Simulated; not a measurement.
Timings for C3H8GaNO: MP2 and CCSD(T)

C3H8GaNO (SMILES [CH3][Ga]([NH2])[CH2]C=O) has 14 atoms, and is taken here as neutral and with spin multiplicity 1. A run at the CCSD(T)/def2-SVP level (142 basis functions) took 63 s, on 2 threads of an Arm Neoverse V2. Every run below took under five minutes.

Neighbour distances include: Ga–N 1.81 Å, Ga–C 1.96 to 2.01 Å, C–O 1.21 Å, C–C 1.48 Å. Single points, run with an electronic-structure code. Hardware for each run: 2 threads of an Arm Neoverse V2.

Method   Basis                       Energy (hartree)  Correlation energy (hartree)  Wall time  Notes
MP2      def2-TZVPP (315 functions)  −2172.13312       −1.18716                      15 s       14 frozen orbitals
CCSD(T)  def2-SVP (142 functions)    −2171.46391       −1.05756                      63 s       14 frozen orbitals

No ratio is drawn from the two times, since the runs differ in settings.

The CCSD(T)/def2-SVP run was launched with:
    dft run input.yaml --threads 2 --pin off --max-ram 5220MiB --events-out events.jsonl --progress --plain --runs-dir runs

Each time is the wall time of a single run on a host shared with other jobs, which makes it rough. The program was a development build of December 2026, and later builds may differ in speed. Unless noted, its times include a search for a lower state from other starts. The results hold for the settings shown, and need not be converged.
